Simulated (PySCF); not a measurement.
# C4H11ClSi2: results and run times by method

C4H11ClSi2 (SMILES C=CC[SiH2][SiH2]CCl) has 18 atoms, and is taken here as neutral and with spin multiplicity 1. An NMR calculation at the PBE0/pcSseg-1 level (195 basis functions) took 35 s in PySCF, on 1 thread of an Arm Neoverse V1. Every run below took under a minute.

Neighbour distances include: Si–Si 2.35 Å, C–Cl 1.79 Å, Si–C 1.90 Å, C–C 1.34 to 1.49 Å. NMR calculations, run with PySCF 2.14.0 (with in-house routines). Settings: pcSseg-1 (195 functions); density fitting. Each run used 1 thread of an Arm Neoverse V1.
- KT3: 44 s; mean C shielding 108.0 ppm, mean H shielding 27.45 ppm, HOMO–LUMO gap 5.21 eV
- PBE0 (also field gradients): 35 s; mean C shielding 105.0 ppm, mean H shielding 27.34 ppm, HOMO–LUMO gap 7.21 eV

No cost ratio is given, since the runs differ in settings.

Each time is the wall time of a single run on a host shared with other jobs, which makes it rough. Results belong to these settings; their convergence is not shown here.
